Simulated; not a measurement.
# How long does CCSD(T) take for BSiHSeF?

BSiHSeF (SMILES F[BH-]1[Si]=[Se+]1) has 5 atoms, and is taken here as neutral and with spin multiplicity 2. A run at the CCSD(T)/def2-SVP level (83 basis functions) needed 14 s, on 1 thread of an Intel Xeon 6975P-C (Granite Rapids). Every run below took under a minute.

Neighbour distances include: Si–Se 2.20 Å, B–Se 2.05 Å, B–Si 2.29 Å, B–F 1.33 Å. Single points, run with an electronic-structure code. Settings: unrestricted. Each run used 1 thread of an Intel Xeon 6975P-C (Granite Rapids).
- PBE0 (def2-TZVPD, 186 functions; also forces): 10 s; energy −2815.90055 hartree, dipole 1.68 D
- MP2 (def2-TZVPP, 166 functions; 16 frozen orbitals): 8.1 s; energy −2814.28104 hartree, correlation energy −0.70595 hartree
- CCSD(T) (def2-SVP, 83 functions; 16 frozen orbitals): 14 s; energy −2813.63685 hartree, correlation energy −0.61545 hartree

No ratio to PBE0/def2-TZVPD is drawn for MP2/def2-TZVPP or CCSD(T)/def2-SVP, since the runs differ in settings.

Another geometry was used too. Neighbour distances include: Si–Se 2.26 Å, B–Se 2.08 Å, B–Si 2.13 Å, B–F 1.34 Å. Single point, computed with an electronic-structure code. Settings: def2-SVP (83 functions); unrestricted; no search from other starts. r²SCAN-D4 took 2.7 s on 1 thread of an Intel Xeon 6975P-C (Granite Rapids). Result: energy −2815.79903 hartree.

The CCSD(T)/def2-SVP run was launched with `dft run input.yaml --threads 1 --pin off --max-ram 2610MiB --events-out events.jsonl --progress --plain --runs-dir runs`.

Each time is the wall time of a single run on a host shared with other jobs, which makes it rough. The program was a development build of December 2026, and later builds may differ in speed. Unless noted, its times include a search for a lower state from other starts. Results belong to these settings; their convergence is not shown here.
